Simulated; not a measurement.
# C4H9AlGe at 3 levels of theory: results, times and hardware

C4H9AlGe (SMILES C#C[CH2][AlH][CH2][GeH3]) has 15 atoms, and is taken here as neutral and with spin multiplicity 1. A run at the CCSD(T)/def2-SVP level (151 basis functions) finished in 86 s, on 2 threads of an AMD EPYC 7R43 (Zen 3). Every run below took under five minutes.

Neighbour distances include: Ge–C 1.98 Å, Al–C 1.95 to 1.99 Å, C–C 1.21 to 1.45 Å, Ge–H 1.55 Å. Single points, run with an electronic-structure code. Hardware for each run: 2 threads of an AMD EPYC 7R43 (Zen 3).

| Method | Basis | Energy (hartree) | Correlation energy (hartree) | Wall time | Notes |
| --- | --- | --- | --- | --- | --- |
| MP2 | def2-TZVPP (340 functions) | −2474.98660 | −0.99294 | 20 s | 18 frozen orbitals |
| CCSD(T) | def2-SVP (151 functions) | −2474.39454 | −0.92125 | 86 s | 18 frozen orbitals |

No cost ratio is given, since the runs differ in settings.

Another geometry was used too. Neighbour distances include: Ge–C 1.97 Å, Al–C 1.99 to 2.01 Å, C–C 1.20 to 1.45 Å, Ge–H 1.50 Å. Single point, run with an electronic-structure code. Settings: def2-SVP (151 functions); no search from other starts. r²SCAN-D4 took 1.7 s on 2 threads of an Intel Xeon 6975P-C (Granite Rapids). Result: energy −2476.60113 hartree, HOMO–LUMO gap 4.15 eV.

The CCSD(T)/def2-SVP run was launched with `dft run input.yaml --threads 2 --pin off --max-ram 5220MiB --events-out events.jsonl --progress --plain --runs-dir runs`.

Times are wall-clock times, each measured once on a host shared with other jobs, which makes it rough. The times of the program are those of a development build of December 2026. Unless noted, its times include a search for a lower state from other starts. The results hold for the settings shown, and need not be converged.
